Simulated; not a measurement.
# The cost of calculations on CH2FNaOSi

CH2FNaOSi has 7 atoms, and is taken here as neutral and with spin multiplicity 1. A run at the r²SCAN-D4/def2-SVP level (85 basis functions) finished in 1.9 s, on 1 thread of an Intel Xeon Platinum 8488C (Sapphire Rapids). Every run below took under ten seconds.

Neighbour distances include: Na–Si 3.14 Å, Si–F 1.66 Å, Si–O 1.51 Å, Si–C 1.82 Å. Single points, run with an electronic-structure code. Each one ran with 1 thread of an Intel Xeon Platinum 8488C (Sapphire Rapids).

| Method | Basis | Energy (hartree) | Wall time | Notes |
| --- | --- | --- | --- | --- |
| r²SCAN-D4 | def2-SVP (85 functions) | −665.75882 | 1.9 s | no search from other starts |
| HF | STO-3G (35 functions) | −655.81294 | 0.20 s |  |

No ratio is drawn from the two times, since the runs differ in settings.

The r²SCAN-D4/def2-SVP run was launched with `dft run input.yaml --threads 1 --pin off --max-ram 2610MiB --events-out events.jsonl --progress --plain --runs-dir runs`.

Each time is the wall time of a single run on a shared host, where other jobs can slow it. The times of the program are those of a development build of December 2026. Unless noted, its times include a search for a lower state from other starts. The results hold for the settings shown, and need not be converged.
